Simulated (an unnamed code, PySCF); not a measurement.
# C5H9N: results and run times by method

C5H9N (SMILES CCCCC#N) has 15 atoms, and is taken here as neutral and with spin multiplicity 1. A run at the CCSD(T)/def2-TZVPP level (312 basis functions) finished in 4.6 s in the unnamed code, on one NVIDIA H100 GPU and 2 threads of an AMD EPYC 7R13 (Zen 3).

Neighbour distances: C–N 1.15 Å, C–C 1.45 to 1.53 Å, C–H 1.09 to 1.10 Å. Single points, run with the unnamed code. Hardware for each run: one NVIDIA H100 GPU and 2 threads of an AMD EPYC 7R13 (Zen 3).

| Method | Basis | Energy (hartree) | Correlation energy (hartree) | HOMO–LUMO gap (eV) | Dipole (D) | Wall time | Notes |
| --- | --- | --- | --- | --- | --- | --- | --- |
| BLYP-D4 | def2-TZVPP (312 functions) | −250.69118 | – | 7.34 | – | 1.9 s |  |
| revPBE-D4 | def2-TZVPP (312 functions) | −250.74636 | – | 7.44 | – | 1.9 s |  |
| B97M-V | def2-TZVPP (312 functions) | −250.78553 | – | 7.95 | – | 3.0 s |  |
| r²SCAN-D4 | def2-TZVPP (312 functions) | −250.63450 | – | 8.07 | 4.10 | 2.6 s | also forces |
| HSE06-D4 | def2-TZVPP (312 functions) | −250.47207 | – | 8.92 | – | 2.4 s |  |
| LC-ωPBE | def2-TZVPP (312 functions) | −250.62223 | – | 14.71 | – | 2.5 s |  |
| PBE0-D4 | def2-TZVPP (312 functions) | −250.48773 | – | 9.70 | – | 2.0 s |  |
| PBE-QIDH | def2-TZVPP (312 functions) | −250.44550 | – | – | – | 2.4 s | 6 frozen orbitals |
| MP2 | def2-QZVPP (612 functions) | −250.23596 | −1.09985 | – | – | 3.8 s | 6 frozen orbitals |
| RPA@PBE | def2-TZVPP (312 functions) | −250.76227 | −1.69193 | – | – | 3.2 s | 6 frozen orbitals |
| CCSD(T) | def2-TZVPP (312 functions) | −250.25176 | −1.12665 | – | – | 4.6 s | 6 frozen orbitals |

No ratio to BLYP-D4/def2-TZVPP is drawn for the higher levels, because of different settings or a GPU on a shared host.

Another geometry was used too. Neighbour distances: C–N 1.16 Å, C–C 1.46 to 1.53 Å, C–H 1.10 Å. NMR calculations, computed with PySCF 2.14.0 (with in-house routines). Settings: pcSseg-1 (147 functions); density fitting. Each one ran with 1 thread of an Arm Neoverse V1.

| Method | Mean C shielding (ppm) | Mean H shielding (ppm) | HOMO–LUMO gap (eV) |
| --- | --- | --- | --- |
| PBE | 136.2 | 29.82 | 7.59 |
| PBE0 | 140.9 | 29.93 | 9.95 |

The CCSD(T)/def2-TZVPP run was launched with `dft run in.yaml --threads 2 --pin off --events-out ev --progress --plain --max-ram 22528MiB --backend cuda --devices 0, --max-vram 18GiB`.

Times are wall-clock times, each measured once on a host shared with other jobs, which makes it rough. Other jobs may have used the GPU too. The unnamed code was a development build of December 2026, and later builds may differ in speed. Unless noted, its times include a search for a lower state from other starts. The results hold for the settings shown, and need not be converged.
